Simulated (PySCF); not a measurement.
# What CAM-B3LYP and PBE0 cost for C4H9BGeO2

C4H9BGeO2 (SMILES OB(O)C1=C[CH2][GeH2][CH2]1) has 17 atoms, and is taken here as neutral and with spin multiplicity 1. An NMR calculation at the PBE0/pcSseg-1 level (205 basis functions) took 36 s in PySCF, on 1 thread of an Arm Neoverse V2. Every run below took under a minute.

Neighbour distances include: Ge–C 1.97 Å, B–O 1.37 Å, C–C 1.35 to 1.51 Å, B–C 1.56 Å. NMR calculations, computed with PySCF 2.14.0 (with in-house routines). Settings: pcSseg-1 (205 functions); density fitting. Hardware for each run: 1 thread of an Arm Neoverse V2.

| Method | Mean C shielding (ppm) | Mean H shielding (ppm) | HOMO–LUMO gap (eV) | Wall time | Notes |
| --- | --- | --- | --- | --- | --- |
| CAM-B3LYP | 96.3 | 28.20 | 9.13 | 49 s |  |
| PBE0 | 99.1 | 27.74 | 6.72 | 36 s | continuum solvent, methanol |

No cost ratio is given, since the runs differ in settings.

Each time is the wall time of a single run on a shared host, where other jobs can slow it. Results belong to these settings; their convergence is not shown here.
